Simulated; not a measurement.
# Timings for In27P26: PBE, HSE06 and more

The system is a supercell of composition In27P26 with a charge of +1 per cell. A run at the HSE06 level (53 atoms, 1×1×1 shifted k mesh) took 41 s, on one NVIDIA H100 GPU and 2 threads of an AMD EPYC 7R13 (Zen 3), building on an earlier run. Every run below took under a minute.

Cell: 53 atoms, edges of 12.532 Å, angles of 60°, 26.26 Å³ per atom. Single points with forces, computed with an electronic-structure code. Settings: no spin polarisation. Each run used one NVIDIA H100 GPU and 2 threads of an AMD EPYC 7R13 (Zen 3).

| Method | Basis | k mesh | Gap (eV) | Largest force (eV/Å) | Wall time | Notes |
| --- | --- | --- | --- | --- | --- | --- |
| PBE | PAW, 420 eV | 2×2×2 shifted | 0.87 | 0.036 | 33 s | started from an earlier run; also populations and analysis of states |
| r²SCAN | PAW, 500 eV | 2×2×2 shifted | 1.07 | 0.152 | 25 s |  |
| HSE06 | PAW, 420 eV | 1×1×1 shifted | – | 0.434 | 41 s | started from an earlier run; also populations and analysis of states |

No ratio to PBE is drawn for r²SCAN or HSE06, since the runs differ in settings. At one k point in this cell, the results of HSE06 may be off.

Times are wall-clock times, each measured once on a shared host, where other jobs can slow it. Other jobs may have used the GPU too. The program was a development build of December 2026, and later builds may differ in speed. Gaps lie between the cell's highest filled and lowest empty level on the k mesh. Results belong to these settings; their convergence is not shown here.
